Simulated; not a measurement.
# Pb3Sn2S5 at 3 levels of theory: results, times and hardware

The system is a crystal of composition Pb3Sn2S5. A run at the r²SCAN level (10 atoms, 12×12×12 k mesh) finished in 2.3 min, on 4 threads of an Intel Xeon 6975P-C (Granite Rapids). Every run below took under five minutes.

Cell: 10 atoms, space group R-3m, edges of 17.347 Å, angles of 13.9°, 26.30 Å³ per atom. Single points with forces and stress, run with an electronic-structure code. Settings: no spin polarisation.

| Method | Basis | k mesh | Gap (eV) | Pressure (GPa) | Largest force (eV/Å) | Wall time | Hardware | Notes |
| --- | --- | --- | --- | --- | --- | --- | --- | --- |
| PBE | PAW, 420 eV | 6×6×6 | 0.08 | −0.1 | 0.007 | 6.5 s | 4 threads, Intel Xeon 6975P-C (Granite Rapids) |  |
| PBEsol | PAW, 420 eV | 12×12×12 | none | −2.9 | 0.003 | 2.4 min | 4 threads, Intel Xeon Platinum 8488C (Sapphire Rapids) | also bands on a path, DOS, Bader charges, populations and fields on a grid |
| r²SCAN | PAW, 500 eV | 12×12×12 | 0.27 | −1.0 | 0.003 | 2.3 min | 4 threads, Intel Xeon 6975P-C (Granite Rapids) | also bands on a path, DOS, Bader charges and populations |

No ratio to PBE is drawn for r²SCAN, since the runs differ in settings.

The r²SCAN run was launched with `dft run input.yaml --threads 4 --pin off --max-ram 8192MiB --backend cpu --events-out ev --progress --plain --runs-dir out`.

Each time is the wall time of a single run on a host shared with other jobs, which makes it rough. The program was a development build of December 2026, and later builds may differ in speed. Gaps are read on the k mesh, which can miss the band edges. The results hold for the settings shown, and need not be converged.
